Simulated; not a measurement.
How long does B2PLYP take for C5H10O?

C5H10O has 16 atoms, and is taken here with a charge of −1 and with spin multiplicity 2. A run at the B2PLYP/x2c-TZVPPall level (326 basis functions) needed 14 s, on one NVIDIA H100 GPU and 2 threads of an AMD EPYC 7R13 (Zen 3).

Neighbour distances: C–O 1.37 Å, C–C 1.34 to 1.50 Å, O–H 0.96 Å, C–H 1.09 to 1.10 Å. Single points, run with an electronic-structure code. Settings: unrestricted.

Method         Basis                         Energy (hartree)  Wall time  Hardware                                            Notes
r²SCAN-D3(BJ)  aug-cc-pVDZ (228 functions)   −271.61783        63 s       2 threads, AMD EPYC 7R13 (Zen 3)                    also forces
B2PLYP         x2c-TZVPPall (326 functions)  −271.67453        14 s       1 × NVIDIA H100 + 2 threads, AMD EPYC 7R13 (Zen 3)  6 frozen orbitals

No ratio is drawn from the two times, since the runs differ in hardware and settings.

The B2PLYP/x2c-TZVPPall run was launched with:
    dft run in.yaml --threads 2 --pin off --events-out ev --progress --plain --max-ram 32768MiB --backend cuda --devices 0, --max-vram 18GiB

Each time is the wall time of a single run on a shared host, where other jobs can slow it. Other jobs may have used the GPU too. The times of the program are those of a development build of December 2026. Unless noted, its times include a search for a lower state from other starts. The results hold for the settings shown, and need not be converged.
